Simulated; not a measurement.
Timings for C3H9BO: LDA, CCSD(T) and more

C3H9BO has 14 atoms, and is taken here as neutral and with spin multiplicity 1. A run at the CCSD(T)/def2-TZVPP level (281 basis functions) finished in 64 s, on 4 threads of an AMD EPYC 9R45 (Zen 5). Every run below took under five minutes.

Neighbour distances include: C–O 1.53 Å, B–O 1.66 Å, C–C 1.50 Å, B–C 1.56 Å. Single points, computed with an electronic-structure code. Each one ran with 4 threads of an AMD EPYC 9R45 (Zen 5).

Method      Basis                       Energy (hartree)  Correlation energy (hartree)  HOMO–LUMO gap (eV)  Dipole (D)  Wall time  Notes
LDA         def2-TZVPP (281 functions)  −217.90807        –                             5.88                –           0.60 s
BLYP-D4     def2-TZVPP (281 functions)  −219.78883        –                             5.87                –           0.95 s
B97M-V      def2-TZVPP (281 functions)  −219.86417        –                             6.53                –           3.1 s
r²SCAN-D4   def2-TZVPP (281 functions)  −219.74385        –                             6.78                2.63        1.8 s      also forces
HSE06-D4    def2-TZVPP (281 functions)  −219.60029        –                             7.42                –           1.4 s
PBE0-D4     def2-TZVPP (281 functions)  −219.61401        –                             8.20                –           1.2 s
r²SCAN0-D4  def2-TZVPP (281 functions)  −219.72269        –                             8.75                –           1.8 s
B2PLYP      def2-TZVPP (281 functions)  −219.67842        –                             –                   –           2.3 s      5 frozen orbitals
MP2         def2-QZVPP (555 functions)  −219.39755        −0.94224                      –                   –           11 s       5 frozen orbitals
RPA@PBE     def2-TZVPP (281 functions)  −219.86369        −1.47012                      –                   –           2.2 s      5 frozen orbitals
CCSD(T)     def2-TZVPP (281 functions)  −219.41108        −0.96606                      –                   –           64 s       5 frozen orbitals

On like hardware and at like settings, B2PLYP/def2-TZVPP took about 0.74 times as long as B97M-V/def2-TZVPP, RPA@PBE/def2-TZVPP about 0.73 times and CCSD(T)/def2-TZVPP about 20 times. A ratio under one can come from fewer iterations or a quieter host. No ratio to B97M-V/def2-TZVPP is drawn for MP2/def2-QZVPP, since the runs differ in settings.

The CCSD(T)/def2-TZVPP run was launched with:
    dft run in.yaml --threads 4 --pin off --events-out ev --progress --plain --max-ram 10444MiB

Times are wall-clock times, each measured once on a host shared with other jobs, which makes it rough. The times of the program are those of a development build of December 2026. Unless noted, its times include a search for a lower state from other starts. Results belong to these settings; their convergence is not shown here.
